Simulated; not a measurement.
# The cost of calculations on Ti22Bi2O48

The system is a supercell of composition Ti22Bi2O48 with a charge of +2 per cell. A run at the HSE06 level (72 atoms, 1×1×1 shifted k mesh) finished in 17 s, on one NVIDIA GB200 GPU and 8 threads of an Arm Neoverse V2.

Cell: 72 atoms, edges of 9.183, 9.183 and 8.817 Å, angles of 90°, 10.33 Å³ per atom. Single point with forces, populations and analysis of states, computed with an electronic-structure code. Settings: plane waves to 420 eV with PAW; a 1×1×1 shifted k mesh; no spin polarisation; symmetry off. HSE06 took 17 s on one NVIDIA GB200 GPU and 8 threads of an Arm Neoverse V2. Result: gap 2.87 eV, largest force 0.762 eV/Å.

The forces show that the atoms are well away from equilibrium.

Starting cell: 72 atoms, edges of 9.183, 9.183 and 8.817 Å, angles of 90°, 10.33 Å³ per atom. Its atoms' positions may differ from those above. Relaxation of the atoms, run with an electronic-structure code. Further output: populations. Settings: plane waves to 420 eV with PAW; a 1×1×1 shifted k mesh; no spin polarisation; symmetry off. PBEsol took 6.4 s on one NVIDIA GB200 GPU and 8 threads of an Arm Neoverse V2. Result: gap 1.46 eV.

The HSE06 run was launched with `dft run in.yaml --threads 8 --pin off --max-ram 118750MiB --runs-dir r --events-out ev --progress --plain --backend cuda --devices 0, --max-vram 170GiB`.

Each time is the wall time of a single run on a shared host, where other jobs can slow it. Other jobs may have used the GPU too. The times of the program are those of a development build of December 2026. Gaps lie between the cell's highest filled and lowest empty level on the k mesh. The 1×1×1 mesh is coarse, and a denser one would cost more. Results belong to these settings; their convergence is not shown here.
